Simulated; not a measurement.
# CoH10O5I: results and run times by method

CoH10O5I has 17 atoms, and is taken here with a charge of +2 and with spin multiplicity 3, which need not be its ground state. A run at the RPA@PBE/def2-TZVP level (310 basis functions) finished in 8.0 s, on one NVIDIA H100 GPU and 2 threads of an AMD EPYC 7R13 (Zen 3), building on an earlier run.

Neighbour distances: Co–I 2.82 Å, Co–O 2.06 to 2.10 Å, O–H 0.97 Å. Single points, computed with an electronic-structure code. Settings: unrestricted; no search from other starts.

| Method | Basis | Energy (hartree) | Correlation energy (hartree) | Wall time | Hardware | Notes |
| --- | --- | --- | --- | --- | --- | --- |
| LDA | def2-TZVP (310 functions) | −2056.56204 | – | 11 s | 1 × NVIDIA H100 + 2 threads, AMD EPYC 7R13 (Zen 3) | core potential; started from an earlier run |
| PBE-D4 | def2-TZVP (310 functions) | −2061.64846 | – | 11 s | 1 × NVIDIA H100 + 2 threads, AMD EPYC 7R13 (Zen 3) | core potential; started from an earlier run |
| r²SCAN-D4 | def2-TZVP (310 functions) | −2062.23153 | – | 13 s | 1 × NVIDIA H100 + 2 threads, AMD EPYC 7R13 (Zen 3) | core potential; started from an earlier run |
| HF | STO-3G (80 functions) | −8591.88555 | – | 18 s | 2 threads, AMD EPYC 7R13 (Zen 3) |  |
| BHLYP-D4 | def2-TZVP (310 functions) | −2062.06419 | – | 11 s | 1 × NVIDIA H100 + 2 threads, AMD EPYC 7R13 (Zen 3) | core potential; started from an earlier run |
| CAM-B3LYP-D4 | def2-TZVP (310 functions) | −2062.29077 | – | 11 s | 1 × NVIDIA H100 + 2 threads, AMD EPYC 7R13 (Zen 3) | core potential; started from an earlier run |
| PBE0-D4 | def2-TZVP (310 functions) | −2061.69865 | – | 13 s | 1 × NVIDIA H100 + 2 threads, AMD EPYC 7R13 (Zen 3) | core potential; started from an earlier run |
| MP2 | def2-TZVP (310 functions) | −2060.17178 | −2.18925 | 6.0 s | 1 × NVIDIA H100 + 2 threads, AMD EPYC 7R13 (Zen 3) | 14 frozen orbitals; core potential; started from an earlier run |
| RPA@PBE | def2-TZVP (310 functions) | −2061.03199 | −3.24774 | 8.0 s | 1 × NVIDIA H100 + 2 threads, AMD EPYC 7R13 (Zen 3) | 14 frozen orbitals; core potential; started from an earlier run |

No ratio to PBE-D4/def2-TZVP is drawn for the higher levels, because of a start from an earlier run. ⟨S²⟩ of the unrestricted determinant reaches 3.02, against 2.00 for a pure spin state.

The RPA@PBE/def2-TZVP run was launched with `dft run in.yaml --threads 2 --pin off --events-out ev --progress --plain --max-ram 32768MiB --backend cuda --devices 0, --max-vram 18GiB`.

Each time is the wall time of a single run on a shared host, where other jobs can slow it. Other jobs may have used the GPU too. The times of the program are those of a development build of December 2026. Results belong to these settings; their convergence is not shown here.
